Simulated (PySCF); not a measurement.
# What KT3 and PBE0 cost for C5H12GeO2

C5H12GeO2 (SMILES CCCC1C[O][GeH2][O]1) has 20 atoms, and is taken here as neutral and with spin multiplicity 1. An NMR calculation at the PBE0/pcSseg-1 level (220 basis functions) took 46 s in PySCF, on 1 thread of an Arm Neoverse V1. Every run below took under five minutes.

Neighbour distances include: Ge–O 1.79 Å, C–O 1.41 to 1.42 Å, C–C 1.52 to 1.54 Å, Ge–H 1.54 Å. NMR calculations, computed with PySCF 2.14.0 (with in-house routines). Settings: pcSseg-1 (220 functions); density fitting. Each run used 1 thread of an Arm Neoverse V1.
- KT3: 66 s; mean C shielding 135.4 ppm, mean H shielding 28.73 ppm, HOMO–LUMO gap 5.54 eV
- PBE0 (also field gradients): 46 s; mean C shielding 138.3 ppm, mean H shielding 28.71 ppm, HOMO–LUMO gap 7.88 eV

No cost ratio is given, since the runs differ in settings.

Times are wall-clock times, each measured once on a host shared with other jobs, which makes it rough. Results belong to these settings; their convergence is not shown here.
